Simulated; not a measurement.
# C4H5BN2: results and run times by method

C4H5BN2 (SMILES Bc1ncccn1) has 12 atoms, and is taken here as neutral and with spin multiplicity 1. A run at the CCSD(T)/def2-SVP level (123 basis functions) took 52 s, on 2 threads of an AMD EPYC (Zen 3). Every run below took under a minute.

Neighbour distances include: C–N 1.33 to 1.35 Å, C–C 1.39 Å, B–C 1.57 Å, C–H 1.09 to 1.10 Å. Single points, computed with an electronic-structure code. Each one ran with 2 threads of an AMD EPYC (Zen 3).

| Method | Basis | Energy (hartree) | Correlation energy (hartree) | Wall time | Notes |
| --- | --- | --- | --- | --- | --- |
| MP2 | def2-TZVPP (287 functions) | −289.14439 | −1.10452 | 24 s | 7 frozen orbitals |
| CCSD(T) | def2-SVP (123 functions) | −288.70350 | −0.98594 | 52 s | 7 frozen orbitals |

No ratio is drawn from the two times, since the runs differ in settings.

Another geometry was used too. Neighbour distances include: C–N 1.32 to 1.34 Å, C–C 1.39 Å, B–C 1.57 Å, C–H 1.08 Å. Single point, run with an electronic-structure code. Settings: def2-SVP (123 functions); no search from other starts. r²SCAN-D4 took 5.1 s on 2 threads of an AMD EPYC (Zen 3). Result: energy −289.35770 hartree, HOMO–LUMO gap 2.67 eV.

The CCSD(T)/def2-SVP run was launched with `dft run input.yaml --threads 2 --pin off --max-ram 5220MiB --events-out events.jsonl --progress --plain --runs-dir runs`.

Each time is the wall time of a single run on a shared host, where other jobs can slow it. The times of the program are those of a development build of December 2026. Unless noted, its times include a search for a lower state from other starts. Results belong to these settings; their convergence is not shown here.
